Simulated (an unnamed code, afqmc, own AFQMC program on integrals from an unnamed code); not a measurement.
# CHB: results and run times by method

CHB has 3 atoms, and is taken here as neutral and with spin multiplicity 1.

Neighbour distances: B–C 1.46 Å, B–H 1.18 Å. The geometry need not be a minimum. Single points, computed with the unnamed code.

| Method | Basis | Energy (hartree) | Correlation energy (hartree) | Wall time | Hardware | Notes |
| --- | --- | --- | --- | --- | --- | --- |
| PBE | cc-pVTZ (74 functions) | −63.23700 | – | 7.5 s | 1 thread, Arm Neoverse V2 | unrestricted |
| r²SCAN | cc-pVTZ (74 functions) | −63.29752 | – | 9.5 s | 1 thread, Arm Neoverse V2 | unrestricted |
| HF | cc-pVTZ (74 functions) | −62.95539 | – | 1.5 s | 1 thread, Arm Neoverse V2 | unrestricted |
| B3LYP | cc-pVTZ (74 functions) | −63.34549 | – | 2.9 s | 1 thread, Arm Neoverse V2 | unrestricted |
| PBE0 | cc-pVTZ (74 functions) | −63.24662 | – | 2.6 s | 1 thread, Arm Neoverse V2 | unrestricted |
| ωB97M-V | cc-pVTZ (74 functions) | −63.30388 | – | 12 s | 1 thread, Arm Neoverse V2 | unrestricted |
| B2PLYP | cc-pVTZ (74 functions) | −63.27413 | – | 3.1 s | 1 thread, Arm Neoverse V2 | 2 frozen orbitals; unrestricted |
| MP2 | def2-SVP (33 functions) | −63.02589 | −0.14707 | 1.9 s | 1 thread, Intel Xeon at 2.3 GHz | 2 frozen orbitals; unrestricted; also forces |
| RPA@PBE | cc-pVTZ (74 functions) | −63.31019 | −0.37007 | 11 s | 1 thread, Arm Neoverse V2 | 2 frozen orbitals; unrestricted |
| SC-NEVPT2(2,2) | 6-31G (20 functions) | −62.98032 | – | 0.21 s | 1 thread, Arm Neoverse V2 | frozen core |
| CCSD(T) | cc-pVTZ (74 functions) | −63.15719 | −0.24319 | 1.4 s | 1 thread, Arm Neoverse V2 | 2 frozen orbitals |
| CCSD(T) | def2-TZVPP (76 functions) | −63.15827 | −0.24259 | 5.0 s | 1 × NVIDIA H100 + 1 thread, AMD EPYC 7R13 (Zen 3) | 2 frozen orbitals |
| CCSD(T) | def2-QZVPP (144 functions) | −63.17210 | −0.25388 | 14 s | 1 thread, Intel Xeon Platinum 8259CL (Cascade Lake) | 2 frozen orbitals |
| CCSDT(Q) | 6-31G (20 functions) | −63.01222 | −0.14493 | 0.69 s | 1 thread, Arm Neoverse V2 | 2 frozen orbitals |
| full CI | 6-31G (20 functions) | −63.01319 | – | 14 s | 1 thread, Arm Neoverse V2 | 2 frozen orbitals |

No ratio to PBE/cc-pVTZ is drawn for the higher levels, because of different hardware or settings or searches for a lower state. ⟨S²⟩ of the unrestricted determinant reaches 1.01, against 0.00 for a pure spin state.

The geometry is the same as above. Single points, computed with afqmc (an in-house AFQMC program). Settings: 8 correlated electrons; integrals made beforehand.

| Method | Basis | Energy (hartree) | Hardware | Notes |
| --- | --- | --- | --- | --- |
| AFQMC/HF | cc-pVDZ (33 functions) | −63.10972 | 1 thread, Arm Neoverse V1 | phaseless, with the HF trial state; statistical error 1.80 millihartree |
| AFQMC/HF | cc-pVTZ (74 functions) | −63.16035 | 1 × NVIDIA H100 + 2 threads, AMD EPYC 7R13 (Zen 3) | phaseless, with the HF trial state; statistical error 0.83 millihartree |

The AFQMC/HF/cc-pVTZ run was launched with `afqmc ham --method phaseless --trial hf --walkers 3400 --populations 20 --least-time 40 --time-step 0.005 --steps-per-block 20 --equilibration-blocks 112 --max-blocks 4000 --target-error 0.0008500000000000001 --factor-cut 1e-05 --seed 9400 --taylor-order 6`.

Each time is the wall time of a single run on a shared host, where other jobs can slow it. Other jobs may have used the GPU too. The times of the unnamed code are those of a development build of December 2026. Unless noted, its times include a search for a lower state from other starts. Results belong to these settings; their convergence is not shown here.
